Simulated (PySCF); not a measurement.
# What mPW1PW91 and PBE0 cost for CBF3NO4S2

CBF3NO4S2 (SMILES N#C[B-](F)(F)F.O=S=O.O=S=O) has 12 atoms, and is taken here with a charge of −1 and with spin multiplicity 1. An NMR calculation at the PBE0/pcSseg-1 level (218 basis functions) took 2.1 min in PySCF, on 1 thread of an AMD EPYC. Every run below took under five minutes.

Neighbour distances: S–O 1.44 to 1.45 Å, B–F 1.39 to 1.43 Å, C–N 1.15 Å, B–C 1.58 Å. No bond of normal length joins CBF3N, SO2 and SO2, which come within 2.33 Å. NMR calculations with field gradients, computed with PySCF 2.14.0 (with in-house routines). Settings: density fitting. Each one ran with 1 thread of an AMD EPYC.
- PBE0 (pcSseg-1, 218 functions): 2.1 min; mean C shielding 53.5 ppm, HOMO–LUMO gap 6.10 eV
- mPW1PW91 (pcSseg-0, 116 functions; continuum solvent, acetonitrile): 40 s; mean C shielding 51.9 ppm, HOMO–LUMO gap 5.55 eV

No ratio is drawn from the two times, since the runs differ in settings.

Each time is the wall time of a single run on a host shared with other jobs, which makes it rough. The results hold for the settings shown, and need not be converged.
